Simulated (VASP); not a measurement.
The cost of calculations on W9S18

The system is a sheet of composition W9S18. A run at the r²SCAN level (27 atoms, 4×4×1 k mesh) needed 1.9 h in VASP, with 1 MPI rank on an Intel Xeon.

Cell: 27 atoms, edges of 9.465, 9.465 and 21.140 Å, angles of 90°, 90° and 120°. Single points with forces and stress, run with VASP 6.6.1. Settings: a 4×4×1 k mesh; no spin polarisation.

Method  Basis                  Gap (eV)  Largest force (eV/Å)  Wall time  Hardware
LDA     PAW (S, W_sv), 400 eV  1.91      0.365                 34 min     1 MPI rank, Intel Xeon
PBE     PAW (S, W_sv), 520 eV  1.92      0.257                 2.3 min    1 × NVIDIA H100 + 1 MPI rank, AMD EPYC 7R13 (Zen 3)
r²SCAN  PAW (S, W_sv), 440 eV  2.05      0.018                 1.9 h      1 MPI rank, Intel Xeon

No ratio to PBE is drawn for r²SCAN, since the runs differ in hardware and settings. The time of r²SCAN includes a first step with PBE, which took 40 min.

Each step of the r²SCAN run was launched with:
    mpirun -np 1 vasp_std > vasp.out

Times are wall-clock times, each measured once on a shared host, where other jobs can slow it. Other jobs may have used the GPU too. Gaps are read on the k mesh, which can miss the band edges. The results hold for the settings shown, and need not be converged.
